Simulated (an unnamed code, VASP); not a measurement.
CaTiS3: results and run times by method

The system is a crystal of composition CaTiS3. A relaxation of cell and atoms at the r²SCAN+U level (5 atoms, 4×4×4 k mesh) needed 2.3 min in the unnamed code, on 1 thread of an Intel Xeon at 2.5 GHz (Skylake/Cascade Lake).

Starting cell: 5 atoms, space group Pm-3m, edges of 4.365 Å, angles of 90°, 16.63 Å³ per atom. Relaxation of cell and atoms, run with the unnamed code. Further output: populations. Settings: plane waves to 500 eV with PAW; a 4×4×4 k mesh; spin-polarised. r²SCAN+U (U = 4 eV on Ti) took 2.3 min on 1 thread of an Intel Xeon at 2.5 GHz (Skylake/Cascade Lake). Result: relaxed volume 21.53 Å³/atom, gap 0.22 eV.

Starting cell: 5 atoms, space group Pm-3m, edges of 4.760 Å, angles of 90°, 21.56 Å³ per atom. Relaxation of cell and atoms, computed with VASP 6.6.1. Further output: populations. Settings: plane waves to 500 eV with PAW (Ca_sv, S, Ti_sv); an 8×8×8 k mesh; spin-polarised; PBE+U (U = 4 eV on Ti). Result: relaxed volume 21.80 Å³/atom, no gap.

The r²SCAN+U run was launched with:
    dft run input.yaml --threads 1 --pin off --max-ram 2560MiB --backend cpu --events-out ev --progress --plain --runs-dir out

Each time is the wall time of a single run on a shared host, where other jobs can slow it. The unnamed code was a development build of December 2026, and later builds may differ in speed. With spin, its times can include a search for a lower state. Gaps are read on the k mesh, which can miss the band edges. Some runs may not have reached the lowest state. Results belong to these settings; their convergence is not shown here.
